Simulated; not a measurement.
How long does r²SCAN take for C4H7BF2Se?

C4H7BF2Se (SMILES C=CC(C[SeH])B(F)F) has 15 atoms, and is taken here as neutral and with spin multiplicity 1. A run at the r²SCAN-D4/def2-SVP level (165 basis functions) needed 2.4 s, on 4 threads of an Arm Neoverse V2.

Neighbour distances include: C–Se 1.97 Å, B–F 1.31 to 1.32 Å, C–C 1.32 to 1.53 Å, B–C 1.59 Å. Single points, computed with an electronic-structure code. Hardware for each run: 4 threads of an Arm Neoverse V2.

Method     Basis                     Energy (hartree)  Wall time  Notes
r²SCAN-D4  def2-SVP (165 functions)  −2782.04842       2.4 s      no search from other starts
HF         STO-3G (60 functions)     −2747.79000       0.28 s

No ratio is drawn from the two times, since the runs differ in settings.

The r²SCAN-D4/def2-SVP run was launched with:
    dft run input.yaml --threads 4 --pin off --max-ram 7830MiB --events-out events.jsonl --progress --plain --runs-dir runs

Times are wall-clock times, each measured once on a host shared with other jobs, which makes it rough. The program was a development build of December 2026, and later builds may differ in speed. Unless noted, its times include a search for a lower state from other starts. The results hold for the settings shown, and need not be converged.
